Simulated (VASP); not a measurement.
Hf4O3 at 2 levels of theory: results, times and hardware

The system is a crystal of composition Hf4O3. A run at the r²SCAN level (7 atoms, 6×10×6 k mesh) finished in 25 min in VASP, with 1 MPI rank on an AMD EPYC (Zen 5).

Cell: 7 atoms, space group P2/m, edges of 5.272, 3.211 and 5.667 Å, angles of 90°, 89.8° and 90°, 13.71 Å³ per atom. Single points with forces and stress, computed with VASP 6.6.1. Settings: a 6×10×6 k mesh; no spin polarisation.

Method  Basis                   Gap (eV)  Pressure (GPa)  Largest force (eV/Å)  Wall time  Hardware
PBE     PAW (Hf_pv, O), 520 eV  none      −2.1            0.074                 4.5 min    1 MPI rank, Intel Xeon Platinum 8488C (Sapphire Rapids)
r²SCAN  PAW (Hf_pv, O), 660 eV  none      −6.8            0.216                 25 min     1 MPI rank, AMD EPYC (Zen 5)

No cost ratio is given, since the runs differ in hardware and settings. The time of r²SCAN includes a first step with PBE, which took 6.2 min. A busy host probably lengthened the run of PBE.

Each step of the r²SCAN run was launched with:
    mpirun -np 1 vasp_std > vasp.out

Times are wall-clock times, each measured once on a shared host, where other jobs can slow it. Results belong to these settings; their convergence is not shown here.
